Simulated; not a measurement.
# Timings for C2H11BNP: r²SCAN, CCSD(T) and more

C2H11BNP (SMILES NCC[BH2-][PH3+]) has 16 atoms, and is taken here as neutral and with spin multiplicity 1. A run at the CCSD(T)/def2-SVP level (129 basis functions) took 23 s, on 2 threads of an Arm Neoverse V1.

Neighbour distances include: B–P 1.96 Å, C–N 1.46 Å, C–C 1.52 Å, B–C 1.62 Å. Single points, run with an electronic-structure code. Each one ran with 2 threads of an Arm Neoverse V1.

| Method | Basis | Energy (hartree) | Correlation energy (hartree) | Wall time | Notes |
| --- | --- | --- | --- | --- | --- |
| MP2 | def2-TZVPP (320 functions) | −502.92386 | −0.87100 | 12 s | 9 frozen orbitals |
| CCSD(T) | def2-SVP (129 functions) | −502.55984 | −0.80268 | 23 s | 9 frozen orbitals |

No ratio is drawn from the two times, since the runs differ in settings.

Another geometry was used too. Neighbour distances include: B–P 1.94 Å, C–N 1.46 Å, C–C 1.52 Å, B–C 1.63 Å. Single point, run with an electronic-structure code. Settings: def2-SVP (129 functions); no search from other starts. r²SCAN-D4 took 3.0 s on 2 threads of an Arm Neoverse V1. Result: energy −503.40432 hartree.

The CCSD(T)/def2-SVP run was launched with `dft run input.yaml --threads 2 --pin off --max-ram 4350MiB --events-out events.jsonl --progress --plain --runs-dir runs`.

Each time is the wall time of a single run on a host shared with other jobs, which makes it rough. The times of the program are those of a development build of December 2026. Unless noted, its times include a search for a lower state from other starts. Results belong to these settings; their convergence is not shown here.
